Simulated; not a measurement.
# What PBE and HSE06 cost for GdB

The system is a crystal of composition GdB. A run at the HSE06 level (2 atoms, 8×8×8 k mesh) took 1.9 min, on 2 threads of an Arm Neoverse V2, building on an earlier run. Every run below took under five minutes.

Cell: 2 atoms, space group Fm-3m, edges of 3.833 Å, angles of 60°, 19.90 Å³ per atom. Single points with forces, stress and populations, computed with an electronic-structure code. Settings: plane waves to 420 eV with PAW. Each one ran with 2 threads of an Arm Neoverse V2.

| Method | k mesh | Gap (eV) | Pressure (GPa) | Net moment (μB) | Wall time | Notes |
| --- | --- | --- | --- | --- | --- | --- |
| PBE+U | 10×10×10 | none | −3.5 | – | 3.7 s | U = 6 eV on Gd; no spin polarisation |
| HSE06 | 8×8×8 | none | 1.3 | 8.66 | 1.9 min | spin-polarised; started from an earlier run; also fields on a grid |

No cost ratio is given, since the runs differ in settings.

The HSE06 run was launched with `dft run input.yaml --threads 2 --pin off --max-ram 2662MiB --backend cpu --events-out ev --progress --plain --runs-dir out`.

Each time is the wall time of a single run on a shared host, where other jobs can slow it. The program was a development build of December 2026, and later builds may differ in speed. With spin, its times can include a search for a lower state. Results belong to these settings; their convergence is not shown here.
